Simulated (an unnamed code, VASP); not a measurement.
What r²SCAN cost for Ni4Al4

The system is a slab of composition Ni4Al4. A relaxation of the atoms at the r²SCAN level (8 atoms, 14×10×1 k mesh) finished in 2.2 min in the unnamed code, on 4 threads of an AMD EPYC 7R13 (Zen 3).

Starting cell: 8 atoms, edges of 2.863, 4.050 and 20.074 Å, angles of 90°. Relaxation of the atoms, run with the unnamed code. Further output: fields on a grid. Settings: plane waves to 500 eV with PAW (an earlier set); a 14×10×1 k mesh; no spin polarisation. r²SCAN took 2.2 min on 4 threads of an AMD EPYC 7R13 (Zen 3). Result: no gap.

Another structure of this composition, at the start: 8 atoms, edges of 2.862, 2.862 and 25.018 Å, angles of 90°. Relaxation of the atoms, computed with VASP 6.6.1. Settings: plane waves to 520 eV with PAW (Al, Ni); a 12×12×1 k mesh; no spin polarisation; PBEsol. Result: no gap.

The r²SCAN run was launched with:
    dft run input.yaml --threads 4 --pin off --max-ram 10240MiB --backend cpu --events-out ev --progress --plain --runs-dir out

Each time is the wall time of a single run on a shared host, where other jobs can slow it. The times of the unnamed code are those of a development build of December 2026. Results belong to these settings; their convergence is not shown here.
